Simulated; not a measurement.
# The cost of calculations on Ti36NO71

The system is a supercell of composition Ti36NO71 with a charge of −1 per cell. A run at the HSE06 level (108 atoms, 1×1×1 k mesh) took 71 s, on one NVIDIA H100 GPU and 4 threads of an AMD EPYC 7R13 (Zen 3). Every run below took under five minutes.

Cell: 108 atoms, edges of 11.311, 11.311 and 9.548 Å, angles of 90°, 11.31 Å³ per atom. Single points with forces, populations and analysis of states, run with an electronic-structure code. Settings: no spin polarisation. Each run used one NVIDIA H100 GPU and 4 threads of an AMD EPYC 7R13 (Zen 3).

| Method | Basis | k mesh | Gap (eV) | Largest force (eV/Å) | Wall time | Notes |
| --- | --- | --- | --- | --- | --- | --- |
| PBE | PAW, 420 eV | 1×1×1 shifted | 2.17 | 0.127 | 5.9 s | symmetry off |
| PBEsol | PAW, 420 eV | 1×1×1 | 1.74 | 0.152 | 4.6 s |  |
| r²SCAN | PAW, 500 eV | 1×1×1 shifted | 2.45 | 0.048 | 10 s | symmetry off |
| HSE06 | PAW, 420 eV | 1×1×1 | 3.02 | 0.171 | 71 s |  |

No ratio to PBE is drawn for r²SCAN or HSE06, since the runs differ in settings. From PBEsol to HSE06 the gap goes from 1.74 to 3.02 eV.

Starting cell: 108 atoms, edges of 11.311, 11.311 and 9.548 Å, angles of 90°, 11.31 Å³ per atom. Its atoms' positions may differ from those above. Relaxation of the atoms, computed with an electronic-structure code. Further output: populations and analysis of states. Settings: plane waves to 420 eV with PAW; a 1×1×1 shifted k mesh; no spin polarisation; symmetry off. HSE06 took 65 s on one NVIDIA GB200 GPU and 8 threads of an Arm Neoverse V2. Result: gap 3.47 eV.

The HSE06 (single point) run was launched with `dft run in.yaml --threads 4 --pin off --max-ram 42750MiB --runs-dir r --events-out ev --progress --plain --backend cuda --devices 0, --max-vram 37GiB`.

Each time is the wall time of a single run on a shared host, where other jobs can slow it. Other jobs may have used the GPU too. The program was a development build of December 2026, and later builds may differ in speed. Gaps lie between the cell's highest filled and lowest empty level on the k mesh. Results belong to these settings; their convergence is not shown here.
